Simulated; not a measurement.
# How long does CCSD(T) take for C5H7FN2?

C5H7FN2 (SMILES Cc1nc(CF)c[nH]1) has 15 atoms, and is taken here as neutral and with spin multiplicity 1. A run at the CCSD(T)/def2-SVP level (147 basis functions) took 48 s, on 2 threads of an Intel Xeon Platinum 8375C (Ice Lake).

Neighbour distances include: C–F 1.37 Å, C–N 1.31 to 1.37 Å, C–C 1.37 to 1.49 Å, N–H 1.01 Å. Single points, computed with an electronic-structure code. Each one ran with 2 threads of an Intel Xeon Platinum 8375C (Ice Lake).

| Method | Basis | Energy (hartree) | Correlation energy (hartree) | Wall time | Notes |
| --- | --- | --- | --- | --- | --- |
| MP2 | def2-TZVPP (346 functions) | −403.36828 | −1.46166 | 20 s | 8 frozen orbitals |
| CCSD(T) | def2-SVP (147 functions) | −402.71140 | −1.26605 | 48 s | 8 frozen orbitals |

No ratio is drawn from the two times, since the runs differ in settings.

Another geometry was used too. Neighbour distances include: C–F 1.37 Å, C–N 1.31 to 1.37 Å, C–C 1.36 to 1.49 Å, N–H 1.01 Å. Single point, computed with an electronic-structure code. Settings: def2-SVP (147 functions); no search from other starts. r²SCAN-D4 took 2.6 s on 2 threads of an Intel Xeon Platinum 8375C (Ice Lake). Result: energy −403.57501 hartree, HOMO–LUMO gap 5.53 eV.

The CCSD(T)/def2-SVP run was launched with `dft run input.yaml --threads 2 --pin off --max-ram 5220MiB --events-out events.jsonl --progress --plain --runs-dir runs`.

Times are wall-clock times, each measured once on a host shared with other jobs, which makes it rough. The program was a development build of December 2026, and later builds may differ in speed. Unless noted, its times include a search for a lower state from other starts. The results hold for the settings shown, and need not be converged.
